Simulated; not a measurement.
# Timings for C4H12Cu4: PBE, PBE0 and more

C4H12Cu4 has 20 atoms, and is taken here as neutral and with spin multiplicity 3, which need not be its ground state. A run at the PBE0-D4/def2-TZVP level (376 basis functions) needed 2.6 min, on 4 threads of an Arm Neoverse V2. Every run below took under five minutes.

Neighbour distances: Cu–Cu 2.33 to 3.29 Å, Cu–C 2.01 to 2.04 Å, Cu–H 2.02 Å, C–H 1.11 to 1.12 Å. Single points, run with an electronic-structure code. Settings: def2-TZVP (376 functions); unrestricted; no search from other starts. Hardware for each run: 4 threads of an Arm Neoverse V2.

| Method | Energy (hartree) | Wall time | Notes |
| --- | --- | --- | --- |
| PBE-D4 | −6720.62461 | 41 s | started from an earlier run |
| r²SCAN-D4 | −6721.66651 | 91 s | started from an earlier run |
| PBE0-D4 | −6720.59189 | 2.6 min |  |

No ratio to PBE-D4 is drawn for r²SCAN-D4 or PBE0-D4, because of different settings or a start from an earlier run.

The PBE0-D4 run was launched with `dft run in.yaml --threads 4 --pin off --events-out ev --progress --plain --max-ram 6963MiB`.

Each time is the wall time of a single run on a host shared with other jobs, which makes it rough. The program was a development build of December 2026, and later builds may differ in speed. Results belong to these settings; their convergence is not shown here.
